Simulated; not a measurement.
C2H10BOP at 11 levels of theory: results, times and hardware

C2H10BOP has 15 atoms, and is taken here as neutral and with spin multiplicity 1. A run at the CCSD(T)/def2-TZVPP level (306 basis functions) took 19 min, on 4 threads of an Arm Neoverse V1.

Neighbour distances include: B–O 1.37 Å, B–C 1.57 Å, P–H 1.42 Å, O–H 0.96 Å. No bond of normal length joins C2H7BO and PH3, which come within 3.01 Å. Single points, run with an electronic-structure code. Each one ran with 4 threads of an Arm Neoverse V1.

Method     Basis                       Energy (hartree)  Correlation energy (hartree)  HOMO–LUMO gap (eV)  Dipole (D)  Wall time  Notes
LDA        def2-TZVPP (306 functions)  −520.90026        –                             5.97                –           1.8 s
revPBE-D4  def2-TZVPP (306 functions)  −523.70059        –                             6.19                –           3.1 s
B97M-V     def2-TZVPP (306 functions)  −523.70387        –                             6.80                –           14 s
r²SCAN-D4  def2-TZVPP (306 functions)  −523.66398        –                             6.73                1.01        7.0 s      also forces
BHLYP-D4   def2-TZVPP (306 functions)  −523.70395        –                             10.03               –           4.6 s
HSE06-D4   def2-TZVPP (306 functions)  −523.43425        –                             7.50                –           4.8 s
PBE0-D4    def2-TZVPP (306 functions)  −523.45290        –                             8.29                –           4.7 s
B2PLYP     def2-TZVPP (306 functions)  −523.51426        –                             –                   –           11 s       9 frozen orbitals
MP2        def2-QZVPP (598 functions)  −522.94273        −0.93508                      –                   –           42 s       9 frozen orbitals
RPA@PBE    def2-TZVPP (306 functions)  −523.43375        −1.49958                      –                   –           8.5 s      9 frozen orbitals
CCSD(T)    def2-TZVPP (306 functions)  −522.96210        −0.97317                      –                   –           19 min     9 frozen orbitals

With matching settings and hardware, B2PLYP/def2-TZVPP took about 6.1 times as long as LDA/def2-TZVPP, RPA@PBE/def2-TZVPP about 4.7 times and CCSD(T)/def2-TZVPP about 650 times. No ratio to LDA/def2-TZVPP is drawn for r²SCAN-D4/def2-TZVPP or MP2/def2-QZVPP, since the runs differ in settings.

The CCSD(T)/def2-TZVPP run was launched with:
    dft run in.yaml --threads 4 --pin off --events-out ev --progress --plain --max-ram 10444MiB

Times are wall-clock times, each measured once on a shared host, where other jobs can slow it. The program was a development build of December 2026, and later builds may differ in speed. Unless noted, its times include a search for a lower state from other starts. Results belong to these settings; their convergence is not shown here.
